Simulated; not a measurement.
How long does CCSDT(Q) take for SeF?

SeF has 2 atoms, and is taken here with a charge of −1 and with spin multiplicity 3, which need not be its ground state. A run at the CCSDT(Q)/aug-cc-pVDZ level (59 basis functions) took 2.3 min, on 1 thread of an Arm Neoverse N1. Every run below took under five minutes.

Neighbour distances: Se–F 1.84 Å. Single points, run with an electronic-structure code. Settings: aug-cc-pVDZ (59 functions); unrestricted. Each run used 1 thread of an Arm Neoverse N1.

Method    Energy (hartree)  Correlation energy (hartree)  Wall time  Notes
PBE       −2500.90662       –                             4.0 s
r²SCAN    −2501.30003       –                             12 s       also forces
HF        −2499.22590       –                             4.2 s
B3LYP     −2501.39220       –                             4.6 s
BHLYP     −2501.30022       –                             3.5 s
HSE06     −2500.97398       –                             5.0 s
B2PLYP    −2500.86388       –                             4.1 s      15 frozen orbitals
RPA@PBE   −2499.70421       −0.51238                      11 s       15 frozen orbitals
CCSD(T)   −2499.57379       −0.34788                      33 s       15 frozen orbitals; also forces
CCSDT(Q)  −2499.57536       −0.34946                      2.3 min    15 frozen orbitals

No ratio to PBE is drawn for the higher levels, because of different settings or searches for a lower state. The highest filled level lies above zero in at least one run, where the extra charge is then held only by the finite basis. CCSDT(Q) lies 1.57 millihartree below CCSD(T).

The CCSDT(Q) run was launched with:
    dft run in.yaml --threads 1 --pin off --events-out ev --progress --plain --max-ram 2393MiB

Each time is the wall time of a single run on a shared host, where other jobs can slow it. The program was a development build of December 2026, and later builds may differ in speed. Unless noted, its times include a search for a lower state from other starts. The results hold for the settings shown, and need not be converged.
